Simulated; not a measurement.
# How long does CCSD(T) take for CH7BO2Si?

CH7BO2Si (SMILES C[SiH2]B(O)O) has 12 atoms, and is taken here as neutral and with spin multiplicity 1. A run at the CCSD(T)/def2-TZVPP level (264 basis functions) needed 3.6 min, on 4 threads of an Arm Neoverse V1. Every run below took under five minutes.

Neighbour distances include: Si–C 1.88 Å, B–Si 2.04 Å, B–O 1.36 Å, Si–H 1.49 Å. Single points, run with an electronic-structure code. Hardware for each run: 4 threads of an Arm Neoverse V1.

| Method | Basis | Energy (hartree) | Correlation energy (hartree) | HOMO–LUMO gap (eV) | Dipole (D) | Wall time | Notes |
| --- | --- | --- | --- | --- | --- | --- | --- |
| PBE-D4 | def2-TZVPP (264 functions) | −506.91184 | – | 5.49 | 1.95 | 2.8 s | also forces |
| r²SCAN-D4 | def2-TZVPP (264 functions) | −507.17706 | – | 5.99 | 2.04 | 6.0 s | also forces |
| PBE0-D4 | def2-TZVPP (264 functions) | −506.95504 | – | 7.71 | – | 3.4 s |  |
| ωB97M-V | def2-TZVPP (264 functions) | −507.20952 | – | 11.66 | 2.14 | 13 s | also forces |
| ωB97X-V | def2-TZVPP (264 functions) | −507.20389 | – | 12.24 | – | 9.0 s |  |
| B2PLYP | def2-TZVPP (264 functions) | −507.03464 | – | – | – | 6.0 s | 9 frozen orbitals |
| MP2 | def2-QZVPP (508 functions) | −506.46791 | −0.94876 | – | – | 26 s | 9 frozen orbitals |
| CCSD(T) | def2-TZVPP (264 functions) | −506.45868 | −0.95891 | – | – | 3.6 min | 9 frozen orbitals |

With matching settings and hardware, r²SCAN-D4/def2-TZVPP took about 2.1 times as long as PBE-D4/def2-TZVPP, and ωB97M-V/def2-TZVPP about 4.6 times. No ratio to PBE-D4/def2-TZVPP is drawn for the other higher levels, since the runs differ in settings.

The CCSD(T)/def2-TZVPP run was launched with `dft run in.yaml --threads 4 --pin off --events-out ev --progress --plain --max-ram 10444MiB`.

Each time is the wall time of a single run on a host shared with other jobs, which makes it rough. The times of the program are those of a development build of December 2026. Unless noted, its times include a search for a lower state from other starts. The results hold for the settings shown, and need not be converged.
